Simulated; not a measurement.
# C2H4F2Si at 11 levels of theory: results, times and hardware

C2H4F2Si has 9 atoms, and is taken here as neutral and with spin multiplicity 1. A run at the CCSD(T)/def2-TZVPP level (222 basis functions) needed 2.3 min, on 2 threads of an Arm Neoverse V2.

Neighbour distances: Si–F 1.61 Å, C–C 1.33 Å, C–H 1.08 Å. No bond of normal length joins SiF2 and C2H4, which come within 2.82 Å. Single points, run with an electronic-structure code. Hardware for each run: 2 threads of an Arm Neoverse V2.

| Method | Basis | Energy (hartree) | Correlation energy (hartree) | HOMO–LUMO gap (eV) | Dipole (D) | Wall time | Notes |
| --- | --- | --- | --- | --- | --- | --- | --- |
| LDA | def2-TZVPP (222 functions) | −564.82360 | – | 3.58 | – | 1.4 s |  |
| BLYP-D4 | def2-TZVPP (222 functions) | −567.96378 | – | 3.69 | – | 2.3 s |  |
| B97M-V | def2-TZVPP (222 functions) | −567.84947 | – | 4.13 | – | 11 s |  |
| r²SCAN-D4 | def2-TZVPP (222 functions) | −567.83507 | – | 3.97 | 1.96 | 5.5 s | also forces |
| HSE06-D4 | def2-TZVPP (222 functions) | −567.56521 | – | 4.85 | – | 3.5 s |  |
| LC-ωPBE | def2-TZVPP (222 functions) | −567.73058 | – | 10.43 | – | 2.9 s |  |
| PBE0-D4 | def2-TZVPP (222 functions) | −567.58478 | – | 5.63 | – | 3.0 s |  |
| PBE-QIDH | def2-TZVPP (222 functions) | −567.45778 | – | – | – | 6.5 s | 9 frozen orbitals |
| MP2 | def2-QZVPP (418 functions) | −567.11526 | −1.01659 | – | – | 22 s | 9 frozen orbitals |
| RPA@PBE | def2-TZVPP (222 functions) | −567.50463 | −1.48989 | – | – | 6.0 s | 9 frozen orbitals |
| CCSD(T) | def2-TZVPP (222 functions) | −567.07911 | −1.00333 | – | – | 2.3 min | 9 frozen orbitals |

On like hardware and at like settings, PBE-QIDH/def2-TZVPP took about 4.7 times as long as LDA/def2-TZVPP, RPA@PBE/def2-TZVPP about 4.3 times and CCSD(T)/def2-TZVPP about 98 times. No ratio to LDA/def2-TZVPP is drawn for r²SCAN-D4/def2-TZVPP or MP2/def2-QZVPP, since the runs differ in settings.

The CCSD(T)/def2-TZVPP run was launched with `dft run in.yaml --threads 2 --pin off --events-out ev --progress --plain --max-ram 4352MiB`.

Each time is the wall time of a single run on a host shared with other jobs, which makes it rough. The times of the program are those of a development build of December 2026. Unless noted, its times include a search for a lower state from other starts. Results belong to these settings; their convergence is not shown here.
